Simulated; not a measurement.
# What PBE and CCSDT(Q) cost for C2HGa

C2HGa has 4 atoms, and is taken here as neutral and with spin multiplicity 3, which need not be its ground state. A run at the CCSDT(Q)/cc-pVDZ level (60 basis functions) needed 53 s, on 1 thread of an Intel Xeon 6975P-C (Granite Rapids).

Neighbour distances: Ga–C 1.93 Å, C–C 1.23 Å, Ga–H 1.59 Å. Single points, computed with an electronic-structure code. Settings: cc-pVDZ (60 functions). Hardware for each run: 1 thread of an Intel Xeon 6975P-C (Granite Rapids).

| Method | Energy (hartree) | Correlation energy (hartree) | Wall time | Notes |
| --- | --- | --- | --- | --- |
| PBE | −2001.01837 | – | 3.5 s | unrestricted |
| revPBE | −2001.25790 | – | 3.5 s | unrestricted |
| r²SCAN | −2001.35539 | – | 3.3 s | unrestricted |
| HF | −1999.36057 | – | 2.7 s | unrestricted |
| B3LYP | −2001.46118 | – | 2.1 s | unrestricted |
| PBE0 | −2001.05924 | – | 2.1 s | unrestricted |
| ωB97M-V | −2001.27465 | – | 7.5 s | unrestricted |
| B2PLYP | −2000.91349 | – | 3.4 s | 16 frozen orbitals; unrestricted |
| MP2 | −1999.61301 | −0.27348 | 5.5 s | 16 frozen orbitals; restricted open-shell |
| RPA@PBE | −1999.77012 | −0.47003 | 4.3 s | 16 frozen orbitals; unrestricted |
| SC-NEVPT2(10,10) | −1999.61366 | – | 35 s | frozen core; restricted open-shell |
| CCSD(T) | −1999.65144 | −0.29087 | 15 s | 16 frozen orbitals; unrestricted |
| CCSDT(Q) | −1999.65562 | −0.29505 | 53 s | 16 frozen orbitals; unrestricted |

No ratio to PBE is drawn for the higher levels, because of different settings or searches for a lower state. ⟨S²⟩ of the unrestricted determinant reaches 2.47, against 2.00 for a pure spin state. CCSDT(Q) lies 4.18 millihartree below CCSD(T). The T1 diagnostic reaches 0.081, so coupled cluster is less dependable here than usual.

The CCSDT(Q) run was launched with `dft run in.yaml --threads 1 --pin off --events-out ev --progress --plain --max-ram 2393MiB`.

Each time is the wall time of a single run on a host shared with other jobs, which makes it rough. The times of the program are those of a development build of December 2026. Unless noted, its times include a search for a lower state from other starts. Results belong to these settings; their convergence is not shown here.
